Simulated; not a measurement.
C8H32Al2P2Si4 at 9 levels of theory: results, times and hardware

C8H32Al2P2Si4 has 48 atoms, and is taken here as neutral and with spin multiplicity 1. A run at the RPA@PBE/def2-SVP level (416 basis functions) finished in 11 s, on one NVIDIA H100 GPU and 2 threads of an AMD EPYC 7R13 (Zen 3), building on an earlier run. Every run below took under a minute.

Neighbour distances include: Si–P 2.25 Å, Al–P 2.46 to 2.48 Å, Al–C 1.98 to 1.99 Å, C–C 1.54 Å. Single points, computed with an electronic-structure code. Settings: no search from other starts. Hardware for each run: one NVIDIA H100 GPU and 2 threads of an AMD EPYC 7R13 (Zen 3).

Method     Basis                      Energy (hartree)  Correlation energy (hartree)  HOMO–LUMO gap (eV)  Dipole (D)  Wall time  Notes
LDA        def2-TZVP (736 functions)  −2637.55742       –                             3.80                –           8.0 s      density fitting; started from an earlier run
BLYP-D4    def2-TZVP (736 functions)  −2649.81270       –                             4.00                –           9.0 s      density fitting; started from an earlier run
r²SCAN-D4  def2-TZVP (736 functions)  −2649.56034       –                             4.33                –           30 s       density fitting; started from an earlier run
HF         6-31G (240 functions)      −2642.18517       –                             11.66               –           6.5 s
B3LYP-D4   6-31G (240 functions)      −2649.62528       –                             5.77                –           8.0 s
HSE06-D4   def2-TZVP (736 functions)  −2648.55743       –                             5.01                0.19        13 s       density fitting; started from an earlier run; also forces
PBE0-D4    def2-TZVP (736 functions)  −2648.63452       –                             5.75                –           11 s       density fitting; started from an earlier run
MP2        def2-SVP (416 functions)   −2643.74312       −1.96893                      –                   –           7.5 s      48 frozen orbitals; started from an earlier run
RPA@PBE    def2-SVP (416 functions)   −2645.12936       −3.50289                      –                   –           11 s       48 frozen orbitals; started from an earlier run

No ratio to LDA/def2-TZVP is drawn for the higher levels, because of different settings or a start from an earlier run.

The RPA@PBE/def2-SVP run was launched with:
    dft run in.yaml --threads 2 --pin off --events-out ev --progress --plain --max-ram 32768MiB --backend cuda --devices 0, --max-vram 18GiB

Each time is the wall time of a single run on a host shared with other jobs, which makes it rough. Other jobs may have used the GPU too. The program was a development build of December 2026, and later builds may differ in speed. The results hold for the settings shown, and need not be converged.
